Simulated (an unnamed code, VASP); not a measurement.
# Timings for SnO2: PBE, G₀W₀@LDA and more

The system is a crystal of composition SnO2. A run at the G₀W₀@LDA level (6 atoms, 4×4×1 k mesh) took 97 s in VASP, with 4 MPI ranks on an AMD EPYC 9R45 (Zen 5).

Cell: 6 atoms, space group P6_3/mmc, edges of 3.231, 3.231 and 10.791 Å, angles of 90°, 90° and 120°, 16.25 Å³ per atom. Single points, computed with VASP 6.6.1. Settings: no spin polarisation.
- PBE (plane waves to 520 eV with PAW (O, Sn_d); 4×4×1 mesh; also forces and stress): 11 s with 1 MPI rank on an Intel Xeon 6975P-C (Granite Rapids); gap 2.08 eV, pressure 0.1 GPa, largest force 0.061 eV/Å
- r²SCAN (plane waves to 520 eV with PAW (O, Sn_d); 3×3×1 mesh; also forces and stress): 49 s with 1 MPI rank on an Intel Xeon Platinum 8488C (Sapphire Rapids); gap 2.67 eV, pressure −5.0 GPa, largest force 0.607 eV/Å
- G₀W₀@LDA (plane waves to 500 eV with PAW (O_GW, Sn_d_GW); 4×4×1 mesh; 317 bands; screening to 120 eV; PRECFOCK = Fast): 97 s with 4 MPI ranks on an AMD EPYC 9R45 (Zen 5); gap 3.59 eV
- evGW₀@LDA (plane waves to 500 eV with PAW (O_GW, Sn_d_GW); 4×4×1 mesh; 317 bands; screening to 120 eV; 4 iterations; PRECFOCK = Fast): 5.1 min with 4 MPI ranks on an Intel Xeon Platinum 8488C (Sapphire Rapids); gap 3.90 eV

No ratio to PBE is drawn for r²SCAN, G₀W₀@LDA or evGW₀@LDA, since the runs differ in hardware and settings. The 3.59 eV of G₀W₀@LDA is a quasiparticle gap; its starting point has 1.95 eV. The time of r²SCAN includes a first step with PBE, which took 11 s. Of the 5.1 min for evGW₀@LDA, the GW step itself took 4.5 min.

The starting cell is the same as above. Relaxations of cell and atoms, computed with the unnamed code. Settings: no spin polarisation. Each run used 1 thread of an Arm Neoverse V1.
- PBE-D3(BJ) (plane waves to 420 eV with PAW; 12×12×4 mesh; also fields on a grid): relaxed volume 15.40 Å³/atom, gap 2.08 eV
- r²SCAN (plane waves to 500 eV with PAW; 6×6×2 mesh): relaxed volume 15.92 Å³/atom, gap 3.01 eV

Each step of the G₀W₀@LDA run was launched with `mpirun -np 4 vasp_std > vasp.out`.

Each time is the wall time of a single run on a shared host, where other jobs can slow it. Gaps are read on the k mesh, which can miss the band edges. The 3×3×1 mesh is coarse, and a denser one would cost more. The results hold for the settings shown, and need not be converged.
